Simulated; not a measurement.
# What PBE and PBE0 cost for Li7Al

Li7Al has 8 atoms, and is taken here as neutral and with spin multiplicity 3, which need not be its ground state. A run at the PBE0-D4/def2-TZVP level (135 basis functions) took 8.5 s, on 4 threads of an Arm Neoverse V2.

Neighbour distances: Li–Al 2.57 to 2.72 Å, Li–Li 2.80 to 3.15 Å. Single points, run with an electronic-structure code. Settings: def2-TZVP (135 functions); unrestricted; no search from other starts. Each run used 4 threads of an Arm Neoverse V2.

| Method | Energy (hartree) | Wall time | Notes |
| --- | --- | --- | --- |
| PBE-D4 | −294.77648 | 6.0 s | started from an earlier run |
| r²SCAN-D4 | −295.00060 | 11 s | started from an earlier run |
| PBE0-D4 | −294.82185 | 8.5 s |  |

No ratio to PBE-D4 is drawn for r²SCAN-D4 or PBE0-D4, because of different settings or a start from an earlier run.

The PBE0-D4 run was launched with `dft run in.yaml --threads 4 --pin off --events-out ev --progress --plain --max-ram 3916MiB`.

Times are wall-clock times, each measured once on a shared host, where other jobs can slow it. The program was a development build of December 2026, and later builds may differ in speed. The results hold for the settings shown, and need not be converged.
